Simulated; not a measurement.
# Timings for GeSi3H: HF and r²SCAN

GeSi3H (SMILES [Si]=[Si]1[SiH]=[Ge]1) has 5 atoms, and is taken here as neutral and with spin multiplicity 2. A run at the r²SCAN-D4/def2-SVP level (91 basis functions) finished in 6.6 s, on 2 threads of an AMD EPYC 7R43 (Zen 3). Every run below took under ten seconds.

Neighbour distances: Ge–Si 2.25 to 2.52 Å, Si–Si 2.18 to 2.28 Å, Si–H 1.49 Å. Single points, run with an electronic-structure code. Settings: unrestricted. Each one ran with 2 threads of an AMD EPYC 7R43 (Zen 3).
- r²SCAN-D4 (def2-SVP, 91 functions; no search from other starts): 6.6 s; energy −2945.36521 hartree
- HF (STO-3G, 46 functions): 9.0 s; energy −2908.90618 hartree

No ratio is drawn from the two times, since the runs differ in settings. ⟨S²⟩ of the unrestricted determinant reaches 1.11, against 0.75 for a pure spin state.

The r²SCAN-D4/def2-SVP run was launched with `dft run input.yaml --threads 2 --pin off --max-ram 4350MiB --events-out events.jsonl --progress --plain --runs-dir runs`.

Times are wall-clock times, each measured once on a shared host, where other jobs can slow it. The program was a development build of December 2026, and later builds may differ in speed. Unless noted, its times include a search for a lower state from other starts. Results belong to these settings; their convergence is not shown here.
